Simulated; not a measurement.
How long does CCSD(T) take for CH2AlPSn?

CH2AlPSn has 6 atoms, and is taken here as neutral and with spin multiplicity 1. A run at the CCSD(T)/def2-SVP level (86 basis functions) finished in 5.7 s, on 1 thread of an Arm Neoverse V2. Every run below took under ten seconds.

Neighbour distances include: Sn–P 2.51 Å, Al–Sn 3.25 Å, Sn–C 2.17 Å, Al–P 2.25 Å. Single points, computed with an electronic-structure code. Settings: core potential. Hardware for each run: 1 thread of an Arm Neoverse V2.

Method   Basis                       Energy (hartree)  Correlation energy (hartree)  Wall time  Notes
MP2      def2-TZVPP (193 functions)  −835.72701        −0.70077                      7.5 s      15 frozen orbitals
CCSD(T)  def2-SVP (86 functions)     −835.22922        −0.45759                      5.7 s      15 frozen orbitals

No cost ratio is given, since the runs differ in settings.

The CCSD(T)/def2-SVP run was launched with:
    dft run input.yaml --threads 1 --pin off --max-ram 2610MiB --events-out events.jsonl --progress --plain --runs-dir runs

Times are wall-clock times, each measured once on a shared host, where other jobs can slow it. The times of the program are those of a development build of December 2026. Unless noted, its times include a search for a lower state from other starts. Results belong to these settings; their convergence is not shown here.
